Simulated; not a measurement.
# What PBE and r²SCAN cost for SrIr2Si2

The system is a crystal of composition SrIr2Si2. A run at the r²SCAN level (10 atoms, 6×6×6 k mesh) finished in 4.2 min, on 1 thread of an Arm Neoverse V1, building on an earlier run. Every run below took under five minutes.

Starting cell: 10 atoms, space group Fddd, edges of 6.091, 6.091 and 6.708 Å, angles of 105.3°, 105.3° and 114.7°, 19.71 Å³ per atom. Relaxation of cell and atoms, computed with an electronic-structure code. Further output: DOS, Bader charges, populations and fields on a grid. Settings: plane waves to 420 eV with PAW; a 4×4×4 k mesh; no spin polarisation; started from an earlier run. PBE took 2.6 min on 2 threads of an Arm Neoverse V1. Result: relaxed volume 19.59 Å³/atom, no gap.

Another cell: 10 atoms, space group Fddd, edges of 6.043, 6.043 and 6.655 Å, angles of 105.3°, 105.3° and 114.7°, 19.25 Å³ per atom. Single point with forces, stress, bands on a path, DOS, Bader charges, populations and fields on a grid, computed with an electronic-structure code. Settings: plane waves to 500 eV with PAW; a 6×6×6 k mesh; no spin polarisation; started from an earlier run. r²SCAN took 4.2 min on 1 thread of an Arm Neoverse V1. Result: no gap, pressure 5.6 GPa, largest force 0.663 eV/Å.

The forces show that the atoms are well away from equilibrium.

The r²SCAN run was launched with `dft run input.yaml --threads 1 --pin off --max-ram 2560MiB --backend cpu --events-out ev --progress --plain --runs-dir out`.

Times are wall-clock times, each measured once on a shared host, where other jobs can slow it. The times of the program are those of a development build of December 2026. Results belong to these settings; their convergence is not shown here.
